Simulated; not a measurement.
# C5H3ClO3 at 3 levels of theory: results, times and hardware

C5H3ClO3 (SMILES O=C(O)c1coc(Cl)c1) has 12 atoms, and is taken here as neutral and with spin multiplicity 1. A run at the CCSD(T)/def2-SVP level (145 basis functions) needed 40 s, on 4 threads of an Arm Neoverse V1.

Neighbour distances include: C–Cl 1.71 Å, C–O 1.21 to 1.36 Å, C–C 1.36 to 1.47 Å, O–H 0.97 Å. Single points, run with an electronic-structure code. Hardware for each run: 4 threads of an Arm Neoverse V1.

| Method | Basis | Energy (hartree) | Correlation energy (hartree) | Wall time | Notes |
| --- | --- | --- | --- | --- | --- |
| MP2 | def2-TZVPP (332 functions) | −876.99473 | −1.65549 | 11 s | 13 frozen orbitals |
| CCSD(T) | def2-SVP (145 functions) | −876.09376 | −1.40065 | 40 s | 13 frozen orbitals |

No cost ratio is given, since the runs differ in settings.

Another geometry was used too. Neighbour distances include: C–Cl 1.70 Å, C–O 1.20 to 1.35 Å, C–C 1.36 to 1.47 Å, O–H 0.97 Å. Single point, run with an electronic-structure code. Settings: def2-SVP (145 functions); no search from other starts. r²SCAN-D4 took 2.0 s on 4 threads of an Arm Neoverse V1. Result: energy −877.50424 hartree.

The CCSD(T)/def2-SVP run was launched with `dft run input.yaml --threads 4 --pin off --max-ram 7830MiB --events-out events.jsonl --progress --plain --runs-dir runs`.

Times are wall-clock times, each measured once on a host shared with other jobs, which makes it rough. The program was a development build of December 2026, and later builds may differ in speed. Unless noted, its times include a search for a lower state from other starts. Results belong to these settings; their convergence is not shown here.
